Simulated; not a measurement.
# Timings for CuB64N64: PBE, HSE06 and more

The system is a supercell of composition CuB64N64 with a charge of −1 per cell. A run at the HSE06 level (129 atoms, 1×1×1 shifted k mesh) finished in 19 s, on one NVIDIA H100 GPU and 4 threads of an AMD EPYC 7R13 (Zen 3), building on an earlier run. Every run below took under a minute.

Cell: 129 atoms, edges of 9.953, 9.953 and 12.991 Å, angles of 90°, 90° and 120°, 8.64 Å³ per atom. Single points with forces, computed with an electronic-structure code. Settings: no spin polarisation. Each run used one NVIDIA H100 GPU and 4 threads of an AMD EPYC 7R13 (Zen 3).

| Method | Basis | k mesh | Gap (eV) | Largest force (eV/Å) | Wall time | Notes |
| --- | --- | --- | --- | --- | --- | --- |
| PBE | PAW (an earlier set), 420 eV | 2×2×2 shifted | 1.13 | 0.079 | 11 s | started from an earlier run; also populations and analysis of states |
| r²SCAN | PAW (an earlier set), 500 eV | 1×1×1 shifted | 1.38 | 0.190 | 4.0 s |  |
| HSE06 | PAW (an earlier set), 420 eV | 1×1×1 shifted | 1.75 | 0.287 | 19 s | started from an earlier run; also populations and analysis of states |

No ratio to PBE is drawn for r²SCAN or HSE06, since the runs differ in settings.

Each time is the wall time of a single run on a host shared with other jobs, which makes it rough. Other jobs may have used the GPU too. The times of the program are those of a development build of December 2026. Gaps lie between the cell's highest filled and lowest empty level on the k mesh. The 1×1×1 mesh is coarse, and a denser one would cost more. The results hold for the settings shown, and need not be converged.
